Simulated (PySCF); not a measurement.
Timings for C12H11F3N2O2: PBE, B3LYP and more

C12H11F3N2O2 (SMILES Cc1cccc2c1N(C(=O)C(F)(F)F)CCC(=O)N2) has 30 atoms, and is taken here as neutral and with spin multiplicity 1. An NMR calculation at the B3LYP/pcSseg-1 level (378 basis functions) finished in 6.2 min in PySCF, on 1 thread of an AMD EPYC 9R14 (Zen 4).

Neighbour distances include: C–F 1.33 to 1.35 Å, C–O 1.21 Å, C–N 1.34 to 1.45 Å, C–C 1.38 to 1.56 Å. NMR calculations, run with PySCF 2.14.0 (with in-house routines). Settings: pcSseg-1 (378 functions); density fitting. Each run used 1 thread of an AMD EPYC 9R14 (Zen 4).

Method  Mean C shielding (ppm)  Mean H shielding (ppm)  HOMO–LUMO gap (eV)  Wall time
PBE     68.3                    27.16                   4.01                7.9 min
B3LYP   65.4                    27.36                   5.63                6.2 min
PBE0    71.4                    27.20                   6.02                6.8 min

No ratio to PBE is drawn for B3LYP or PBE0, because of possibly different loads on the hosts. A busy host probably lengthened the runs of PBE, B3LYP and PBE0.

Times are wall-clock times, each measured once on a host shared with other jobs, which makes it rough. Results belong to these settings; their convergence is not shown here.
